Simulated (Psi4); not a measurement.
# How long does CCSD take for BPH3F3?

BPH3F3 has 8 atoms, and is taken here with a charge of +1 and with spin multiplicity 2. A run at the CCSD/6-31G* level (80 basis functions) finished in 76 s in Psi4, on 1 thread of an AMD EPYC 7B13 (Zen 3). Every run below took under five minutes.

Neighbour distances: P–F 1.54 Å, B–P 1.83 Å, B–H 1.21 Å. Single points, computed with Psi4 1.11. Settings: 6-31G* (80 functions); unrestricted.

| Method | Energy (hartree) | Correlation energy (hartree) | Wall time | Hardware | Notes |
| --- | --- | --- | --- | --- | --- |
| PBE | −666.65959 | – | 47 s | 1 thread, Intel Xeon Platinum 8259CL (Cascade Lake) |  |
| r²SCAN | −666.97733 | – | 1.7 min | 1 thread, Intel Xeon Platinum 8259CL (Cascade Lake) |  |
| HF | −665.07472 | – | 7.2 s | 1 thread, AMD EPYC 7B13 (Zen 3) | also forces |
| B3LYP | −667.14797 | – | 45 s | 1 thread, Intel Xeon Platinum 8259CL (Cascade Lake) | also forces |
| HSE06 | −666.72711 | – | 2.3 min | 1 thread, Intel Xeon Platinum 8259CL (Cascade Lake) |  |
| PBE0 | −666.68137 | – | 57 s | 1 thread, Intel Xeon Platinum 8259CL (Cascade Lake) |  |
| DSD-PBEP86 | −666.24420 | – | 18 s | 1 thread, Intel Xeon 6975P-C (Granite Rapids) | 9 frozen orbitals; density fitting for correlation |
| MP2 | −665.78646 | −0.71174 | 6.6 s | 1 thread, AMD EPYC 7B13 (Zen 3) | 9 frozen orbitals |
| MP3 | −665.79207 | −0.71734 | 8.1 s | 1 thread, Intel Xeon 6975P-C (Granite Rapids) | 9 frozen orbitals |
| CCSD | −665.81013 | −0.73541 | 76 s | 1 thread, AMD EPYC 7B13 (Zen 3) | 9 frozen orbitals |

At the same numerical settings on the same kind of machine, r²SCAN took about 2.2 times as long as PBE, and PBE0 about 1.2 times. No ratio to PBE is drawn for the other higher levels, since the runs differ in hardware or settings. MP2 gives 97 % of the correlation energy of CCSD.

The CCSD run was launched with `psi4 -n 1 calc.inp calc.out`.

Times are wall-clock times, each measured once on a host shared with other jobs, which makes it rough. The results hold for the settings shown, and need not be converged.
